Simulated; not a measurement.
# AlSnPH3F: results and run times by method

AlSnPH3F (SMILES [F][Al]1[PH2+][SnH-]1) has 7 atoms, and is taken here as neutral and with spin multiplicity 1. A run at the r²SCAN-D4/def2-SVP level (91 basis functions) needed 3.3 s, on 1 thread of an Arm Neoverse V1. Every run below took under ten seconds.

Neighbour distances include: Sn–P 2.60 Å, Al–Sn 2.57 Å, Al–P 2.78 Å, Al–F 1.65 Å. Single points, computed with an electronic-structure code. Hardware for each run: 1 thread of an Arm Neoverse V1.

| Method | Basis | Energy (hartree) | HOMO–LUMO gap (eV) | Wall time | Notes |
| --- | --- | --- | --- | --- | --- |
| r²SCAN-D4 | def2-SVP (91 functions) | −899.50319 | 3.04 | 3.3 s | no search from other starts; core potential |
| HF | STO-3G (53 functions) | −6638.99179 | – | 0.74 s |  |

No ratio is drawn from the two times, since the runs differ in settings.

The r²SCAN-D4/def2-SVP run was launched with `dft run input.yaml --threads 1 --pin off --max-ram 2610MiB --events-out events.jsonl --progress --plain --runs-dir runs`.

Times are wall-clock times, each measured once on a shared host, where other jobs can slow it. The times of the program are those of a development build of December 2026. Unless noted, its times include a search for a lower state from other starts. The results hold for the settings shown, and need not be converged.
